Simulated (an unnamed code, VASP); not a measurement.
# Ga16N16 at 3 levels of theory: results, times and hardware

The system is a slab of composition Ga16N16. A run at the HSE06 level (32 atoms, 3×4×1 k mesh) finished in 37 s in the unnamed code, on one NVIDIA GB300 GPU and 8 threads of an Arm Neoverse V2.

Cell: 32 atoms, edges of 5.186, 3.183 and 33.213 Å, angles of 90°. Single points with forces, populations and analysis of states, computed with the unnamed code. Settings: a 3×4×1 k mesh; no spin polarisation. Hardware for each run: one NVIDIA GB300 GPU and 8 threads of an Arm Neoverse V2.
- r²SCAN (plane waves to 500 eV with PAW): 3.9 s; gap 2.07 eV, largest force 0.121 eV/Å
- HSE06 (plane waves to 420 eV with PAW): 37 s; gap 2.92 eV, largest force 0.162 eV/Å

No cost ratio is given, since the runs differ in settings.

Another structure of this composition: 32 atoms, edges of 5.239, 5.577 and 25.270 Å, angles of 90°. Single point with forces and stress, run with VASP 6.6.1. Settings: plane waves to 520 eV with PAW (Ga_d, N); a 6×6×1 k mesh; no spin polarisation; PBE with 1 MPI rank on an Intel Xeon (Emerald Rapids). Result: gap 1.67 eV, largest force 0.021 eV/Å.

Each time is the wall time of a single run on a shared host, where other jobs can slow it. Other jobs may have used the GPU too. The times of the unnamed code are those of a development build of December 2026. Gaps lie between the cell's highest filled and lowest empty level on the k mesh. The results hold for the settings shown, and need not be converged.
